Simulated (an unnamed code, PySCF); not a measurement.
# The cost of calculations on C5H4N2

C5H4N2 (SMILES C#Cc1cnc[nH]1) has 11 atoms, and is taken here as neutral and with spin multiplicity 1. A run at the CCSD(T)/def2-SVP level (118 basis functions) took 28 s in the unnamed code, on 2 threads of an Intel Xeon at 2.7 GHz.

Neighbour distances: C–N 1.31 to 1.38 Å, C–C 1.21 to 1.41 Å, N–H 1.01 Å, C–H 1.07 to 1.09 Å. Single points, run with the unnamed code. Hardware for each run: 2 threads of an Intel Xeon at 2.7 GHz.
- PBE0 (def2-SVPD, 172 functions; also forces): 6.6 s; energy −301.81289 hartree, HOMO–LUMO gap 5.94 eV, dipole 3.24 D
- MP2 (def2-TZVPP, 273 functions; 7 frozen orbitals): 17 s; energy −301.77258 hartree, correlation energy −1.16890 hartree
- CCSD(T) (def2-SVP, 118 functions; 7 frozen orbitals): 28 s; energy −301.29814 hartree, correlation energy −1.03171 hartree

No ratio to PBE0/def2-SVPD is drawn for MP2/def2-TZVPP or CCSD(T)/def2-SVP, since the runs differ in settings.

Another geometry was used too. Neighbour distances: C–N 1.30 to 1.37 Å, C–C 1.20 to 1.40 Å, N–H 1.01 Å, C–H 1.05 to 1.07 Å. NMR calculations, run with PySCF 2.14.0 (with in-house routines). Settings: density fitting. Hardware for each run: 1 thread of an Arm Neoverse N1.
- HCTH407 (pcSseg-1, 139 functions; continuum solvent, chloroform): mean C shielding 75.6 ppm, mean H shielding 24.87 ppm, HOMO–LUMO gap 4.25 eV
- BHandHLYP (aug-pcSseg-1, 218 functions): mean C shielding 70.4 ppm, mean H shielding 25.08 ppm, HOMO–LUMO gap 7.31 eV

Another geometry was used too. Neighbour distances: C–N 1.30 to 1.38 Å, C–C 1.20 to 1.40 Å, N–H 1.01 Å, C–H 1.05 to 1.07 Å. Single point, computed with the unnamed code. Settings: def2-SVP (118 functions); no search from other starts. r²SCAN-D4 took 3.3 s on 2 threads of an Intel Xeon at 2.7 GHz. Result: energy −301.97304 hartree, HOMO–LUMO gap 4.51 eV.

The CCSD(T)/def2-SVP run was launched with `dft run input.yaml --threads 2 --pin off --max-ram 5220MiB --events-out events.jsonl --progress --plain --runs-dir runs`.

Times are wall-clock times, each measured once on a shared host, where other jobs can slow it. The unnamed code was a development build of December 2026, and later builds may differ in speed. Unless noted, its times include a search for a lower state from other starts. Results belong to these settings; their convergence is not shown here.
